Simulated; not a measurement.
The cost of calculations on C4H12Pb

C4H12Pb has 17 atoms, and is taken here as neutral and with spin multiplicity 1. A run at the CCSD(T)/def2-SVP level (142 basis functions) needed 27 s, on 4 threads of an Intel Xeon at 2.7 GHz, building on an earlier run. Every run below took under a minute.

Neighbour distances: Pb–C 2.27 Å, C–H 1.10 Å. Single points, run with an electronic-structure code. Settings: no search from other starts; core potential; started from an earlier run. Each run used 4 threads of an Intel Xeon at 2.7 GHz.

Method        Basis                      Energy (hartree)  Correlation energy (hartree)  HOMO–LUMO gap (eV)  Wall time  Notes
PBE-D4        def2-TZVP (246 functions)  −352.33566        –                             5.16                3.4 s      also forces
r²SCAN-D4     def2-TZVP (246 functions)  −352.51908        –                             5.63                3.7 s
B3LYP-D4      def2-TZVP (246 functions)  −352.63392        –                             6.63                3.4 s
CAM-B3LYP-D4  def2-TZVP (246 functions)  −352.40607        –                             9.36                4.4 s
PBE0-D4       def2-TZVP (246 functions)  −352.33504        –                             7.16                3.9 s
B2PLYP        def2-TZVP (246 functions)  −352.12890        –                             –                   7.0 s      8 frozen orbitals
MP2           def2-TZVP (246 functions)  −351.40448        −1.12393                      –                   4.9 s      8 frozen orbitals
RPA@PBE       def2-TZVP (246 functions)  −351.97080        −1.75064                      –                   10 s       8 frozen orbitals
CCSD(T)       def2-SVP (142 functions)   −350.91297        −0.81619                      –                   27 s       8 frozen orbitals

No ratio to PBE-D4/def2-TZVP is drawn for the higher levels, since the runs differ in settings.

The CCSD(T)/def2-SVP run was launched with:
    dft run in.yaml --threads 4 --pin off --events-out ev --progress --plain --max-ram 4787MiB

Times are wall-clock times, each measured once on a shared host, where other jobs can slow it. The times of the program are those of a development build of December 2026. The results hold for the settings shown, and need not be converged.
